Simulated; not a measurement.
# How long does PBE0 take for C10H26GaN?

C10H26GaN has 38 atoms, and is taken here as neutral and with spin multiplicity 3, which need not be its ground state. A run at the PBE0-D4/def2-SVP level (316 basis functions) needed 97 s, on 4 threads of an Arm Neoverse V1. Every run below took under five minutes.

Neighbour distances include: Ga–N 2.20 Å, Ga–C 2.02 to 2.03 Å, C–N 1.50 Å, C–C 1.53 to 1.54 Å. Single points, run with an electronic-structure code. Settings: def2-SVP (316 functions); unrestricted; no search from other starts. Hardware for each run: 4 threads of an Arm Neoverse V1.
- PBE-D4 (started from an earlier run): 30 s; energy −2374.67044 hartree
- r²SCAN-D4 (started from an earlier run): 64 s; energy −2375.27835 hartree
- PBE0-D4: 97 s; energy −2374.78442 hartree

No ratio to PBE-D4 is drawn for r²SCAN-D4 or PBE0-D4, because of different settings or a start from an earlier run.

The PBE0-D4 run was launched with `dft run in.yaml --threads 4 --pin off --events-out ev --progress --plain --max-ram 6963MiB`.

Each time is the wall time of a single run on a shared host, where other jobs can slow it. The times of the program are those of a development build of December 2026. The results hold for the settings shown, and need not be converged.
